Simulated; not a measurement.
# The cost of calculations on AlF3

AlF3 has 4 atoms, and is taken here as neutral and with spin multiplicity 5, which need not be its ground state. A run at the CCSD(T)/def2-TZVPP level (135 basis functions) needed 88 s, on 4 threads of an Arm Neoverse N1, building on an earlier run. Every run below took under five minutes.

Neighbour distances: Al–F 1.87 Å. No bond of normal length joins AlF2 and F, which come within 1.95 Å. Single points, computed with an electronic-structure code. Settings: unrestricted; no search from other starts; started from an earlier run. Hardware for each run: 4 threads of an Arm Neoverse N1.

| Method | Basis | Energy (hartree) | Correlation energy (hartree) | Wall time | Notes |
| --- | --- | --- | --- | --- | --- |
| PBE-D4 | def2-TZVP (130 functions) | −541.45584 | – | 2.0 s |  |
| r²SCAN-D4 | def2-TZVP (130 functions) | −541.71850 | – | 4.5 s |  |
| HF | def2-TZVP (130 functions) | −540.15338 | – | 3.0 s |  |
| CAM-B3LYP-D4 | def2-TZVP (130 functions) | −541.78006 | – | 3.2 s |  |
| PBE0-D4 | def2-TZVP (130 functions) | −541.44826 | – | 2.7 s |  |
| ωB97X-V | def2-TZVP (130 functions) | −541.68352 | – | 9.5 s |  |
| MP2 | def2-TZVP (130 functions) | −540.86074 | −0.70736 | 3.0 s | 8 frozen orbitals |
| RPA@PBE | def2-TZVP (130 functions) | −541.31226 | −1.26509 | 3.4 s | 8 frozen orbitals |
| CCSD(T) | def2-TZVPP (135 functions) | −540.92625 | −0.77264 | 88 s | 8 frozen orbitals |

No ratio to PBE-D4/def2-TZVP is drawn for the higher levels, because of different settings or a start from an earlier run. The T1 diagnostic reaches 0.051, so coupled cluster is less dependable here than usual.

The CCSD(T)/def2-TZVPP run was launched with `dft run in.yaml --threads 4 --pin off --events-out ev --progress --plain --max-ram 3916MiB`.

Each time is the wall time of a single run on a host shared with other jobs, which makes it rough. The times of the program are those of a development build of December 2026. The results hold for the settings shown, and need not be converged.
